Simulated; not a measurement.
# Timings for Ti23O47Cl: r²SCAN and HSE06

The system is a supercell of composition Ti23O47Cl with a charge of −1 per cell. A run at the HSE06 level (71 atoms, 1×1×1 shifted k mesh) needed 16 s, on one NVIDIA GB200 GPU and 8 threads of an Arm Neoverse V2. Every run below took under a minute.

Cell: 71 atoms, edges of 9.183, 9.183 and 8.817 Å, angles of 90°, 10.47 Å³ per atom. Single points with forces, populations and analysis of states, computed with an electronic-structure code. Settings: a 1×1×1 shifted k mesh; no spin polarisation; symmetry off. Hardware for each run: one NVIDIA GB200 GPU and 8 threads of an Arm Neoverse V2.

| Method | Basis | Gap (eV) | Largest force (eV/Å) | Wall time |
| --- | --- | --- | --- | --- |
| r²SCAN | PAW, 500 eV | 0.27 | 0.101 | 3.6 s |
| HSE06 | PAW, 420 eV | 0.52 | 0.450 | 16 s |

No cost ratio is given, since the runs differ in settings. At one k point in this cell, the results of HSE06 may be off.

The HSE06 run was launched with `dft run in.yaml --threads 8 --pin off --max-ram 118750MiB --runs-dir r --events-out ev --progress --plain --backend cuda --devices 0, --max-vram 170GiB`.

Each time is the wall time of a single run on a host shared with other jobs, which makes it rough. Other jobs may have used the GPU too. The program was a development build of December 2026, and later builds may differ in speed. Gaps lie between the cell's highest filled and lowest empty level on the k mesh. The 1×1×1 mesh is coarse, and a denser one would cost more. Results belong to these settings; their convergence is not shown here.
